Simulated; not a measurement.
# C6H6O3 at 2 levels of theory: results, times and hardware

C6H6O3 (SMILES O=COC1C=CCC1=O) has 15 atoms, and is taken here as neutral and with spin multiplicity 1. A run at the r²SCAN-D4/def2-SVP level (156 basis functions) took 2.1 s, on 4 threads of an Arm Neoverse V1. Every run below took under ten seconds.

Neighbour distances: C–O 1.19 to 1.43 Å, C–C 1.32 to 1.54 Å, C–H 1.07 to 1.10 Å. Single points, run with an electronic-structure code. Each one ran with 4 threads of an Arm Neoverse V1.
- r²SCAN-D4 (def2-SVP, 156 functions; no search from other starts): 2.1 s; energy −457.30771 hartree
- HF (STO-3G, 51 functions): 0.24 s; energy −449.39239 hartree

No ratio is drawn from the two times, since the runs differ in settings.

The r²SCAN-D4/def2-SVP run was launched with `dft run input.yaml --threads 4 --pin off --max-ram 7830MiB --events-out events.jsonl --progress --plain --runs-dir runs`.

Times are wall-clock times, each measured once on a host shared with other jobs, which makes it rough. The program was a development build of December 2026, and later builds may differ in speed. Unless noted, its times include a search for a lower state from other starts. Results belong to these settings; their convergence is not shown here.
